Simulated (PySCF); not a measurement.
Si2H3OBr3: results and run times by method

Si2H3OBr3 has 9 atoms, and is taken here as neutral and with spin multiplicity 1. A run at the CCSD(T)/def2-SVP level (161 basis functions) took 2.9 min in PySCF, on 2 threads of an AMD EPYC 7R13 (Zen 3). Every run below took under five minutes.

Neighbour distances: Si–Br 2.19 to 2.20 Å, Si–O 1.60 to 1.65 Å, Si–H 1.48 Å. Single points, computed with PySCF 2.14.0. Settings: density fitting. Each run used 2 threads of an AMD EPYC 7R13 (Zen 3).

Method     Basis                       Energy (hartree)  Correlation energy (hartree)  HOMO–LUMO gap (eV)  Dipole (D)  Wall time  Notes
PBE-D4     def2-TZVPP (301 functions)  −8377.24227       –                             5.31                1.31        41 s
SVWN5      def2-TZVPP (301 functions)  −8365.29578       –                             5.21                1.39        37 s
r²SCAN-D4  def2-TZVPP (301 functions)  −8378.65024       –                             5.98                1.37        65 s
B3LYP-D4   def2-TZVPP (301 functions)  −8378.91976       –                             6.98                1.38        31 s
PBE0-D4    def2-TZVPP (301 functions)  −8377.57048       –                             7.51                1.39        31 s
ωB97M-V    def2-TZVPP (301 functions)  −8378.29004       –                             11.62               1.39        1.9 min
B2PLYP     def2-TZVPP (301 functions)  −8377.23557       –                             –                   –           33 s       53 frozen orbitals
MP2        def2-TZVPP (301 functions)  −8372.98575       −0.94856                      –                   –           12 s       53 frozen orbitals
CCSD(T)    def2-SVP (161 functions)    −8371.57067       −0.79749                      –                   –           2.9 min    53 frozen orbitals

At the same numerical settings on the same kind of machine, ωB97M-V/def2-TZVPP took about 2.8 times as long as PBE-D4/def2-TZVPP, B2PLYP/def2-TZVPP about 0.81 times and MP2/def2-TZVPP about 0.30 times. A ratio under one can come from fewer iterations or a quieter host. No ratio to PBE-D4/def2-TZVPP is drawn for CCSD(T)/def2-SVP, since the runs differ in settings.

The CCSD(T)/def2-SVP run was launched with:
    python input.py

Times are wall-clock times, each measured once on a shared host, where other jobs can slow it. Results belong to these settings; their convergence is not shown here.
